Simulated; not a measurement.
# Timings for CH2AlCuN: HF and r²SCAN

CH2AlCuN (SMILES C#[N+][AlH][Cu]) has 6 atoms, and is taken here with a charge of +1 and with spin multiplicity 1. A run at the r²SCAN-D4/def2-SVP level (87 basis functions) finished in 0.86 s, on 2 threads of an Intel Xeon 6975P-C (Granite Rapids). Every run below took under ten seconds.

Neighbour distances include: Cu–Al 2.34 Å, Al–N 1.97 Å, C–N 1.15 Å, Al–H 1.56 Å. Single points, run with an electronic-structure code. Each run used 2 threads of an Intel Xeon 6975P-C (Granite Rapids).
- r²SCAN-D4 (def2-SVP, 87 functions; no search from other starts): 0.86 s; energy −1976.25960 hartree, HOMO–LUMO gap 2.55 eV
- HF (STO-3G, 39 functions): 1.2 s; energy −1951.44627 hartree

No ratio is drawn from the two times, since the runs differ in settings.

The r²SCAN-D4/def2-SVP run was launched with `dft run input.yaml --threads 2 --pin off --max-ram 4350MiB --events-out events.jsonl --progress --plain --runs-dir runs`.

Times are wall-clock times, each measured once on a host shared with other jobs, which makes it rough. The program was a development build of December 2026, and later builds may differ in speed. Unless noted, its times include a search for a lower state from other starts. Results belong to these settings; their convergence is not shown here.
